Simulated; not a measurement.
The cost of calculations on GaBGeH3Cl

GaBGeH3Cl has 7 atoms, and is taken here as neutral and with spin multiplicity 1. A run at the r²SCAN-D4/def2-SVP level (111 basis functions) needed 2.8 s, on 2 threads of an Intel Xeon Platinum 8259CL (Cascade Lake).

Neighbour distances: Ga–Ge 2.60 Å, Ga–Cl 2.14 Å, B–Ge 2.00 Å, B–H 1.18 to 1.31 Å. Single points, computed with an electronic-structure code. Each one ran with 2 threads of an Intel Xeon Platinum 8259CL (Cascade Lake).

Method     Basis                     Energy (hartree)  HOMO–LUMO gap (eV)  Wall time  Notes
r²SCAN-D4  def2-SVP (111 functions)  −4487.98593       1.64                2.8 s      no search from other starts
HF         STO-3G (53 functions)     −4433.26829       –                   0.93 s

No ratio is drawn from the two times, since the runs differ in settings.

The r²SCAN-D4/def2-SVP run was launched with:
    dft run input.yaml --threads 2 --pin off --max-ram 4350MiB --events-out events.jsonl --progress --plain --runs-dir runs

Each time is the wall time of a single run on a host shared with other jobs, which makes it rough. The program was a development build of December 2026, and later builds may differ in speed. Unless noted, its times include a search for a lower state from other starts. Results belong to these settings; their convergence is not shown here.
